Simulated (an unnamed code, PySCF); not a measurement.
# C5H6N2Se at 3 levels of theory: results, times and hardware

C5H6N2Se (SMILES CN=Cc1cc[se]n1) has 14 atoms, and is taken here as neutral and with spin multiplicity 1.

Neighbour distances include: N–Se 1.76 Å, C–Se 1.85 Å, C–N 1.26 to 1.42 Å, C–C 1.36 to 1.45 Å. Single points, computed with the unnamed code. Each run used 4 threads of an Arm Neoverse V1.
- r²SCAN-D4 (def2-SVP, 160 functions; no search from other starts): 2.7 s; energy −2704.46335 hartree
- HF (STO-3G, 59 functions): 0.30 s; energy −2671.48336 hartree

No ratio is drawn from the two times, since the runs differ in settings.

Neighbour distances include: N–Se 1.76 Å, C–Se 1.85 Å, C–N 1.26 to 1.42 Å, C–C 1.36 to 1.45 Å. TDDFT calculation with polarisability and fields on a grid, run with PySCF 2.14.0 (with in-house routines). Settings: def2-SVPD (229 functions); density fitting; PBE0 (6 singlets and 2 triplets). Result: lowest singlet excitation 4.30 eV, HOMO–LUMO gap 5.45 eV.

The r²SCAN-D4/def2-SVP run was launched with `dft run input.yaml --threads 4 --pin off --max-ram 7830MiB --events-out events.jsonl --progress --plain --runs-dir runs`.

Times are wall-clock times, each measured once on a host shared with other jobs, which makes it rough. The unnamed code was a development build of December 2026, and later builds may differ in speed. Unless noted, its times include a search for a lower state from other starts. Results belong to these settings; their convergence is not shown here.
